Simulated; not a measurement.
What HF and r²SCAN cost for C4H8FGa

C4H8FGa has 14 atoms, and is taken here as neutral and with spin multiplicity 1. A run at the r²SCAN-D4/def2-SVP level (142 basis functions) finished in 1.7 s, on 2 threads of an Intel Xeon 6975P-C (Granite Rapids).

Neighbour distances: Ga–F 1.82 Å, C–C 1.32 to 1.53 Å, C–H 1.08 to 1.09 Å. No bond of normal length joins C4H8 and GaF, which come within 2.70 Å. Single points, computed with an electronic-structure code. Each run used 2 threads of an Intel Xeon 6975P-C (Granite Rapids).

Method     Basis                     Energy (hartree)  HOMO–LUMO gap (eV)  Wall time  Notes
r²SCAN-D4  def2-SVP (142 functions)  −2181.37261       4.45                1.7 s      no search from other starts
HF         STO-3G (51 functions)     −2153.10321       –                   1.2 s

No cost ratio is given, since the runs differ in settings.

The r²SCAN-D4/def2-SVP run was launched with:
    dft run input.yaml --threads 2 --pin off --max-ram 5220MiB --events-out events.jsonl --progress --plain --runs-dir runs

Times are wall-clock times, each measured once on a host shared with other jobs, which makes it rough. The times of the program are those of a development build of December 2026. Unless noted, its times include a search for a lower state from other starts. Results belong to these settings; their convergence is not shown here.
